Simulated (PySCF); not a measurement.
# How long does B3LYP take for GeS4?

GeS4 (SMILES [S-][Ge]([S-])([S-])[S-]) has 5 atoms, and is taken here with a charge of −4 and with spin multiplicity 1. An NMR calculation at the B3LYP/pcSseg-2 level (235 basis functions) took 25 s in PySCF, on 1 thread of an Arm Neoverse V1. Every run below took under a minute.

Neighbour distances: Ge–S 2.34 to 2.35 Å. NMR calculations, computed with PySCF 2.14.0 (with in-house routines). Settings: density fitting. Each one ran with 1 thread of an Arm Neoverse V1.
- B3LYP (pcSseg-2, 235 functions): 25 s; HOMO–LUMO gap 3.83 eV
- PBE0 (pcSseg-1, 137 functions; continuum solvent, dichloromethane): 10 s; HOMO–LUMO gap 5.01 eV

No ratio is drawn from the two times, since the runs differ in settings.

Each time is the wall time of a single run on a host shared with other jobs, which makes it rough. Results belong to these settings; their convergence is not shown here.
